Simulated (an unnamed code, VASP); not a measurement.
# CeIrGe at 2 levels of theory: results, times and hardware

The system is a crystal of composition CeIrGe. A relaxation of the atoms at the r²SCAN level (12 atoms, 3×5×3 k mesh) finished in 6.9 min in the unnamed code, on 2 threads of an Arm Neoverse N1, building on an earlier run.

Starting cell: 12 atoms, space group Pnma, edges of 7.463, 4.487 and 7.153 Å, angles of 90°, 19.96 Å³ per atom. Relaxation of the atoms, computed with the unnamed code. Further output: DOS, Bader charges, populations and fields on a grid. Settings: plane waves to 500 eV with PAW; a 3×5×3 k mesh; no spin polarisation; started from an earlier run. r²SCAN took 6.9 min on 2 threads of an Arm Neoverse N1. Result: no gap.

Another cell: 12 atoms, space group Pnma, edges of 6.949, 4.365 and 7.589 Å, angles of 90°, 19.18 Å³ per atom. Single point with forces and stress, run with VASP 6.6.1. Settings: plane waves to 500 eV with PAW (Ce, Ge_d, Ir); a 3×5×3 k mesh; no spin polarisation; PBE+U (U = 2.98 eV on Ce, 3.46 eV on Ir) with 1 MPI rank on an AMD EPYC 7R43 (Zen 3). Result: no gap, pressure 2.0 GPa, largest force 0.101 eV/Å.

The r²SCAN run was launched with `dft run input.yaml --threads 2 --pin off --max-ram 2560MiB --backend cpu --events-out ev --progress --plain --runs-dir out`.

Times are wall-clock times, each measured once on a shared host, where other jobs can slow it. The unnamed code was a development build of December 2026, and later builds may differ in speed. Results belong to these settings; their convergence is not shown here.
